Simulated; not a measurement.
# The cost of calculations on NiAl

NiAl (SMILES [Al][Ni]) has 2 atoms, and is taken here as neutral and with spin multiplicity 2. A geometry optimisation at the B2PLYP/def2-TZVPP level (106 basis functions) took 62 s, on 2 threads of a virtual AMD Turin (Zen 5).

Neighbour distances at the start: Ni–Al 2.39 Å. Geometry optimisations, run with an electronic-structure code. Settings: def2-TZVPP (106 functions); unrestricted. Each run used 2 threads of a virtual AMD Turin (Zen 5).

| Method | Energy (hartree) | Dipole (D) | Wall time | Notes |
| --- | --- | --- | --- | --- |
| PBE-D4 | −1750.36863 | 0.07 | 28 s |  |
| r²SCAN-D4 | −1750.67545 | 0.02 | 60 s |  |
| B3LYP-D4 | −1750.79970 | 0.40 | 19 s |  |
| B2PLYP | −1750.43751 | – | 62 s | 10 frozen orbitals |

No ratio to PBE-D4 is drawn for r²SCAN-D4, B3LYP-D4 or B2PLYP, because of possibly different numbers of steps.

The B2PLYP run was launched with `dft run input.yaml --threads 2 --pin off --max-ram 5120MiB --backend cpu --events-out ev --progress --plain --runs-dir out`.

Each time is the wall time of a single run on a shared host, where other jobs can slow it. The program was a development build of December 2026, and later builds may differ in speed. Unless noted, its times include a search for a lower state from other starts. The results hold for the settings shown, and need not be converged.
